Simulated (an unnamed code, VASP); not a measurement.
# Ca3SbP: PBEsol and r²SCAN

The system is a crystal of composition Ca3SbP. A relaxation of cell and atoms at the r²SCAN+rVV10 level (10 atoms, 4×4×4 k mesh) needed 1.8 min in the unnamed code, on 4 threads of an AMD EPYC 7B13 (Zen 3).

Starting cell: 10 atoms, space group Imma, edges of 7.521 Å, angles of 120.8°, 89.8° and 119.4°, 30.02 Å³ per atom. Relaxation of cell and atoms, computed with the unnamed code. Further output: fields on a grid. Settings: plane waves to 500 eV with PAW; a 4×4×4 k mesh; no spin polarisation. r²SCAN+rVV10 took 1.8 min on 4 threads of an AMD EPYC 7B13 (Zen 3). Result: relaxed volume 30.67 Å³/atom, gap 1.60 eV.

The cell is the same as at the start above. Single point with forces and stress, run with VASP 6.6.1. Settings: plane waves to 500 eV with PAW (Ca_sv, P, Sb); a 4×4×4 k mesh; no spin polarisation; PBEsol. Result: gap 1.17 eV, pressure 0.1 GPa, largest force 0.006 eV/Å.

The r²SCAN+rVV10 run was launched with `dft run input.yaml --threads 4 --pin off --max-ram 4608MiB --backend cpu --events-out ev --progress --plain --runs-dir out`.

Times are wall-clock times, each measured once on a host shared with other jobs, which makes it rough. The unnamed code was a development build of December 2026, and later builds may differ in speed. Gaps are read on the k mesh, which can miss the band edges. Results belong to these settings; their convergence is not shown here.
